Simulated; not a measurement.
# Timings for AlSbH4O: PBE and PBE0

AlSbH4O (SMILES [OH][AlH][SbH2]) has 7 atoms, and is taken here as neutral and with spin multiplicity 1. A geometry optimisation at the PBE0-D4/def2-SVP level (78 basis functions) took 32 s, on 1 thread of an Arm Neoverse V1.

Neighbour distances at the start include: Al–Sb 2.67 Å, Al–O 1.72 Å, Sb–H 1.74 Å, Al–H 1.60 Å. Geometry optimisations, run with an electronic-structure code. Settings: def2-SVP (78 functions); core potential. Hardware for each run: 1 thread of an Arm Neoverse V1.
- PBE-D4: 30 s; energy −559.98773 hartree, dipole 1.30 D
- PBE0-D4: 32 s; energy −560.02555 hartree, dipole 1.18 D

No ratio is drawn from the two times, because of possibly different numbers of steps.

The PBE0-D4 run was launched with `dft run input.yaml --threads 1 --pin off --max-ram 2560MiB --backend cpu --events-out ev --progress --plain --runs-dir out`.

Times are wall-clock times, each measured once on a host shared with other jobs, which makes it rough. The times of the program are those of a development build of December 2026. Unless noted, its times include a search for a lower state from other starts. The results hold for the settings shown, and need not be converged.
